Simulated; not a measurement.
The cost of calculations on C6H9Cl3MnN3

C6H9Cl3MnN3 has 22 atoms, and is taken here with a charge of −1 and with spin multiplicity 6, which need not be its ground state. A run at the RPA@PBE/def2-TZVP level (489 basis functions) took 14 s, on one NVIDIA H100 GPU and 2 threads of an AMD EPYC 7R13 (Zen 3), building on an earlier run. Every run below took under a minute.

Neighbour distances include: Mn–Cl 2.29 to 2.34 Å, Mn–N 2.54 Å, C–N 1.17 Å, C–C 1.45 Å. No bond of normal length joins C2H3N, C2H3Cl3MnN and C2H3N, which come within 2.54 Å. Single points, run with an electronic-structure code. Settings: unrestricted; no search from other starts. Each one ran with one NVIDIA H100 GPU and 2 threads of an AMD EPYC 7R13 (Zen 3).

Method     Basis                      Energy (hartree)  Correlation energy (hartree)  Wall time  Notes
PBE-D4     def2-TZVP (489 functions)  −2929.11219       –                             8.0 s      density fitting; started from an earlier run; also forces
r²SCAN-D4  def2-TZVP (489 functions)  −2930.06933       –                             8.0 s      density fitting; started from an earlier run
HF         STO-3G (99 functions)      −2892.51002       –                             3.9 s
PBE0-D4    def2-TZVP (489 functions)  −2929.26729       –                             8.0 s      density fitting; started from an earlier run
ωB97M-V    def2-TZVP (489 functions)  −2930.11878       –                             13 s       density fitting; started from an earlier run
MP2        def2-TZVP (489 functions)  −2927.11074       −2.48550                      9.5 s      29 frozen orbitals; started from an earlier run
RPA@PBE    def2-TZVP (489 functions)  −2928.37975       −3.95667                      14 s       29 frozen orbitals; started from an earlier run

No ratio to PBE-D4/def2-TZVP is drawn for the higher levels, since the runs differ in settings.

The RPA@PBE/def2-TZVP run was launched with:
    dft run in.yaml --threads 2 --pin off --events-out ev --progress --plain --max-ram 22528MiB --backend cuda --devices 0, --max-vram 18GiB

Each time is the wall time of a single run on a shared host, where other jobs can slow it. Other jobs may have used the GPU too. The program was a development build of December 2026, and later builds may differ in speed. Results belong to these settings; their convergence is not shown here.
